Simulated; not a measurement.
# BPNH5F2 at 2 levels of theory: results, times and hardware

BPNH5F2 has 10 atoms, and is taken here as neutral and with spin multiplicity 1. A geometry optimisation at the BHLYP/def2-mTZVP level (113 basis functions) took 68 s, on 4 threads of an Arm Neoverse V2.

Neighbour distances at the start: B–F 1.31 to 1.32 Å, B–N 1.46 Å, P–H 1.41 to 1.42 Å, N–H 1.00 Å. No bond of normal length joins BNH2F2 and PH3, which come within 2.27 Å. Geometry optimisation, computed with an electronic-structure code. Settings: def2-mTZVP (113 functions). BHLYP took 68 s on 4 threads of an Arm Neoverse V2. Result: energy −623.79972 hartree, dipole 3.04 D.

Neighbour distances at the start: B–F 1.33 to 1.34 Å, B–N 1.48 Å, P–H 1.43 to 1.44 Å, N–H 1.02 Å. No bond of normal length joins BNH2F2 and PH3, which come within 2.27 Å. Geometry optimisation, run with an electronic-structure code. Settings: def2-SVP (99 functions). PBE took 15 s on 2 threads of an Intel Xeon 6975P-C (Granite Rapids). Result: energy −623.01567 hartree, dipole 3.48 D.

The BHLYP/def2-mTZVP run was launched with `dft run input.yaml --threads 4 --pin off --max-ram 5120MiB --backend cpu --events-out ev --progress --plain --runs-dir out`.

Each time is the wall time of a single run on a shared host, where other jobs can slow it. The program was a development build of December 2026, and later builds may differ in speed. Unless noted, its times include a search for a lower state from other starts. Results belong to these settings; their convergence is not shown here.
